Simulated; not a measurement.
# GaGeH2SF at 2 levels of theory: results, times and hardware

GaGeH2SF (SMILES [F][GeH-][Ga+][SH]) has 6 atoms, and is taken here as neutral and with spin multiplicity 1. A run at the r²SCAN-D4/def2-SVP level (106 basis functions) needed 2.9 s, on 2 threads of an AMD EPYC 7R43 (Zen 3). Every run below took under ten seconds.

Neighbour distances include: Ga–Ge 2.59 Å, Ga–S 2.30 Å, Ge–F 1.95 Å, Ge–H 1.66 Å. Single points, computed with an electronic-structure code. Each run used 2 threads of an AMD EPYC 7R43 (Zen 3).

| Method | Basis | Energy (hartree) | HOMO–LUMO gap (eV) | Wall time | Notes |
| --- | --- | --- | --- | --- | --- |
| r²SCAN-D4 | def2-SVP (106 functions) | −4500.35738 | 3.22 | 2.9 s | no search from other starts |
| HF | STO-3G (52 functions) | −4444.93523 | – | 1.8 s |  |

No ratio is drawn from the two times, since the runs differ in settings.

The r²SCAN-D4/def2-SVP run was launched with `dft run input.yaml --threads 2 --pin off --max-ram 4350MiB --events-out events.jsonl --progress --plain --runs-dir runs`.

Each time is the wall time of a single run on a shared host, where other jobs can slow it. The times of the program are those of a development build of December 2026. Unless noted, its times include a search for a lower state from other starts. Results belong to these settings; their convergence is not shown here.
